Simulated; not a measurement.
BNH5OCl: results and run times by method

BNH5OCl has 9 atoms, and is taken here as neutral and with spin multiplicity 1. A geometry optimisation at the CAM-B3LYP-D4/6-31G* level (74 basis functions) took 30 s, on 2 threads of an Arm Neoverse V1. Every run below took under a minute.

Neighbour distances at the start include: B–Cl 1.79 Å, B–N 1.38 Å, O–H 0.97 to 0.99 Å, N–H 1.01 Å. No bond of normal length joins BNH3Cl and H2O, which come within 1.87 Å. Geometry optimisation, computed with an electronic-structure code. Settings: 6-31G* (74 functions). CAM-B3LYP-D4 took 30 s on 2 threads of an Arm Neoverse V1. Result: energy −618.03127 hartree, dipole 1.33 D.

Neighbour distances at the start include: B–Cl 1.84 Å, B–N 1.39 Å, O–H 0.98 to 0.99 Å, N–H 1.02 Å. No bond of normal length joins BNH3Cl and H2O, which come within 2.57 Å. Geometry optimisation, computed with an electronic-structure code. Settings: def2-mTZVP (99 functions). PBE took 51 s on 2 threads of an Arm Neoverse V1. Result: energy −617.79767 hartree, dipole 3.36 D.

The CAM-B3LYP-D4/6-31G* run was launched with:
    dft run input.yaml --threads 2 --pin off --max-ram 3072MiB --backend cpu --events-out ev --progress --plain --runs-dir out

Times are wall-clock times, each measured once on a host shared with other jobs, which makes it rough. The times of the program are those of a development build of December 2026. Unless noted, its times include a search for a lower state from other starts. Results belong to these settings; their convergence is not shown here.
